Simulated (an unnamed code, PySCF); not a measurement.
# C7H9P: results and run times by method

C7H9P (SMILES CCc1ccccp1) has 17 atoms, and is taken here as neutral and with spin multiplicity 1.

Neighbour distances: C–P 1.73 to 1.75 Å, C–C 1.38 to 1.53 Å, C–H 1.08 to 1.09 Å. Single points, run with the unnamed code. Hardware for each run: 4 threads of an Arm Neoverse V1.

| Method | Basis | Energy (hartree) | Wall time | Notes |
| --- | --- | --- | --- | --- |
| r²SCAN-D4 | def2-SVP (161 functions) | −613.01488 | 2.8 s | no search from other starts |
| HF | STO-3G (53 functions) | −603.96832 | 0.26 s |  |

No ratio is drawn from the two times, since the runs differ in settings.

Neighbour distances: C–P 1.73 to 1.75 Å, C–C 1.38 to 1.53 Å, C–H 1.08 to 1.09 Å. NMR calculation with field gradients, run with PySCF 2.14.0 (with in-house routines). Settings: pcSseg-1 (188 functions); density fitting; ωB97X-D. Result: mean C shielding 67.2 ppm, mean H shielding 27.05 ppm, HOMO–LUMO gap 8.91 eV.

The r²SCAN-D4/def2-SVP run was launched with `dft run input.yaml --threads 4 --pin off --max-ram 7830MiB --events-out events.jsonl --progress --plain --runs-dir runs`.

Each time is the wall time of a single run on a shared host, where other jobs can slow it. The times of the unnamed code are those of a development build of December 2026. Unless noted, its times include a search for a lower state from other starts. The results hold for the settings shown, and need not be converged.
